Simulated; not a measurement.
# How long does r²SCAN take for CH4ClSi2?

CH4ClSi2 (SMILES C=[Si][SiH2]Cl) has 8 atoms, and is taken here as neutral and with spin multiplicity 2. A run at the r²SCAN-D4/def2-SVP level (88 basis functions) finished in 2.0 s, on 2 threads of an Intel Xeon 6975P-C (Granite Rapids).

Neighbour distances include: Si–Cl 2.07 Å, Si–Si 2.29 Å, Si–C 1.77 Å, Si–H 1.47 Å. Single points, computed with an electronic-structure code. Settings: unrestricted. Hardware for each run: 2 threads of an Intel Xeon 6975P-C (Granite Rapids).

| Method | Basis | Energy (hartree) | Wall time | Notes |
| --- | --- | --- | --- | --- |
| r²SCAN-D4 | def2-SVP (88 functions) | −1079.17194 | 2.0 s | no search from other starts |
| HF | STO-3G (36 functions) | −1065.46538 | 0.42 s |  |

No cost ratio is given, since the runs differ in settings. ⟨S²⟩ of the unrestricted determinant reaches 1.50, against 0.75 for a pure spin state.

The r²SCAN-D4/def2-SVP run was launched with `dft run input.yaml --threads 2 --pin off --max-ram 4350MiB --events-out events.jsonl --progress --plain --runs-dir runs`.

Times are wall-clock times, each measured once on a shared host, where other jobs can slow it. The program was a development build of December 2026, and later builds may differ in speed. Unless noted, its times include a search for a lower state from other starts. Results belong to these settings; their convergence is not shown here.
